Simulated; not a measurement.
# C2H6O2Si2: results and run times by method

C2H6O2Si2 (SMILES O[SiH](O)C#C[SiH3]) has 12 atoms, and is taken here as neutral and with spin multiplicity 1. A run at the CCSD(T)/def2-TZVPP level (292 basis functions) finished in 7.5 s, on one NVIDIA H100 GPU and 2 threads of an AMD EPYC 7R13 (Zen 3). Every run below took under ten seconds.

Neighbour distances include: Si–O 1.63 Å, Si–C 1.83 Å, C–C 1.22 Å, Si–H 1.47 to 1.48 Å. Single points, computed with an electronic-structure code. Each run used one NVIDIA H100 GPU and 2 threads of an AMD EPYC 7R13 (Zen 3).

| Method | Basis | Energy (hartree) | Correlation energy (hartree) | HOMO–LUMO gap (eV) | Dipole (D) | Wall time | Notes |
| --- | --- | --- | --- | --- | --- | --- | --- |
| LDA | def2-TZVPP (292 functions) | −805.28888 | – | 5.21 | – | 2.5 s |  |
| BLYP-D4 | def2-TZVPP (292 functions) | −809.39120 | – | 5.27 | – | 3.4 s |  |
| B97M-V | def2-TZVPP (292 functions) | −809.23936 | – | 5.73 | – | 4.2 s |  |
| r²SCAN-D4 | def2-TZVPP (292 functions) | −809.25967 | – | 5.73 | 2.65 | 3.8 s | also forces |
| HSE06-D4 | def2-TZVPP (292 functions) | −808.90618 | – | 6.63 | – | 2.7 s |  |
| LC-ωPBE | def2-TZVPP (292 functions) | −809.09412 | – | 12.39 | – | 4.0 s |  |
| PBE0-D4 | def2-TZVPP (292 functions) | −808.93102 | – | 7.41 | – | 3.8 s |  |
| B2PLYP | def2-TZVPP (292 functions) | −809.03227 | – | – | – | 3.1 s | 14 frozen orbitals |
| MP2 | cc-pV(Q+d)Z (528 functions) | −808.13959 | −1.09542 | – | – | 6.0 s | 14 frozen orbitals |
| RPA@PBE | def2-TZVPP (292 functions) | −808.59519 | −1.65216 | – | – | 6.0 s | 14 frozen orbitals |
| CCSD(T) | def2-TZVPP (292 functions) | −808.11678 | −1.09781 | – | – | 7.5 s | 14 frozen orbitals |

No ratio to LDA/def2-TZVPP is drawn for the higher levels, because of different settings or a GPU on a shared host.

The CCSD(T)/def2-TZVPP run was launched with `dft run in.yaml --threads 2 --pin off --events-out ev --progress --plain --max-ram 22528MiB --backend cuda --devices 0, --max-vram 18GiB`.

Times are wall-clock times, each measured once on a shared host, where other jobs can slow it. Other jobs may have used the GPU too. The program was a development build of December 2026, and later builds may differ in speed. Unless noted, its times include a search for a lower state from other starts. Results belong to these settings; their convergence is not shown here.
